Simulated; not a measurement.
# The cost of calculations on C4H10AlCl

C4H10AlCl (SMILES CC[CH2][Al]([CH3])[Cl]) has 16 atoms, and is taken here as neutral and with spin multiplicity 3, which need not be its ground state. A run at the PBE0/def2-SVPD level (211 basis functions) needed 14 s, on 2 threads of an Intel Xeon Platinum 8488C (Sapphire Rapids). Every run below took under a minute.

Neighbour distances: Al–Cl 2.14 Å, Al–C 1.96 to 1.97 Å, C–C 1.53 to 1.54 Å, C–H 1.10 Å. Single point, computed with an electronic-structure code. Settings: def2-SVPD (211 functions); unrestricted. PBE0 took 14 s on 2 threads of an Intel Xeon Platinum 8488C (Sapphire Rapids). Result: energy −860.19656 hartree.

Another geometry was used too. Neighbour distances: Al–Cl 2.04 Å, Al–C 1.99 to 2.01 Å, C–C 1.52 to 1.53 Å, C–H 1.09 to 1.10 Å. Single point, computed with an electronic-structure code. Settings: def2-SVP (142 functions); unrestricted; no search from other starts. r²SCAN-D4 took 4.5 s on 2 threads of an Intel Xeon Platinum 8488C (Sapphire Rapids). Result: energy −860.48594 hartree.

The PBE0/def2-SVPD run was launched with `dft run input.yaml --threads 2 --pin off --max-ram 4350MiB --events-out events.jsonl --progress --plain --runs-dir runs`.

Each time is the wall time of a single run on a shared host, where other jobs can slow it. The program was a development build of December 2026, and later builds may differ in speed. Unless noted, its times include a search for a lower state from other starts. Results belong to these settings; their convergence is not shown here.
